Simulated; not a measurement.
Timings for Ga4P3N: PBEsol and HSE06

The system is a periodic cell of composition Ga4P3N. A run at the HSE06 level (64 atoms, 1×1×1 k mesh) needed 19 s, on one NVIDIA GB200 GPU and 8 threads of an Arm Neoverse V2. Every run below took under a minute.

Cell: 64 atoms, space group P1, edges of 10.408 Å, angles of 90°, 17.62 Å³ per atom. Single point with forces, populations and analysis of states, run with an electronic-structure code. Settings: plane waves to 420 eV with PAW; a 1×1×1 k mesh; no spin polarisation. HSE06 took 19 s on one NVIDIA GB200 GPU and 8 threads of an Arm Neoverse V2. Result: gap 0.85 eV, largest force 0.098 eV/Å.

Starting cell: 64 atoms, space group P1, edges of 10.407 Å, angles of 90°, 17.61 Å³ per atom. Relaxation of the atoms and part of the cell, run with an electronic-structure code. Further output: populations. Settings: plane waves to 420 eV with PAW; a 1×1×1 shifted k mesh; no spin polarisation; symmetry off. PBEsol took 5.8 s on one NVIDIA GB200 GPU and 8 threads of an Arm Neoverse V2. Result: relaxed volume 17.62 Å³/atom, gap 0.88 eV.

The HSE06 run was launched with:
    dft run in.yaml --threads 8 --pin off --max-ram 118750MiB --runs-dir r --events-out ev --progress --plain --backend cuda --devices 0, --max-vram 170GiB

Times are wall-clock times, each measured once on a shared host, where other jobs can slow it. Other jobs may have used the GPU too. The times of the program are those of a development build of December 2026. Gaps are read on the k mesh, which can miss the band edges. The results hold for the settings shown, and need not be converged.
